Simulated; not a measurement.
# CH5Al2F: results and run times by method

CH5Al2F has 9 atoms, and is taken here as neutral and with spin multiplicity 1. A run at the r²SCAN-D4/def2-SVP level (89 basis functions) needed 2.8 s, on 1 thread of an Arm Neoverse V1. Every run below took under ten seconds.

Neighbour distances include: Al–Al 2.76 Å, Al–F 1.65 Å, Al–C 1.98 to 1.99 Å, Al–H 1.55 to 1.57 Å. Single points, computed with an electronic-structure code. Hardware for each run: 1 thread of an Arm Neoverse V1.

| Method | Basis | Energy (hartree) | Wall time | Notes |
| --- | --- | --- | --- | --- |
| r²SCAN-D4 | def2-SVP (89 functions) | −625.47968 | 2.8 s | no search from other starts |
| HF | STO-3G (33 functions) | −616.40283 | 0.18 s |  |

No cost ratio is given, since the runs differ in settings.

The r²SCAN-D4/def2-SVP run was launched with `dft run input.yaml --threads 1 --pin off --max-ram 2610MiB --events-out events.jsonl --progress --plain --runs-dir runs`.

Each time is the wall time of a single run on a shared host, where other jobs can slow it. The times of the program are those of a development build of December 2026. Unless noted, its times include a search for a lower state from other starts. Results belong to these settings; their convergence is not shown here.
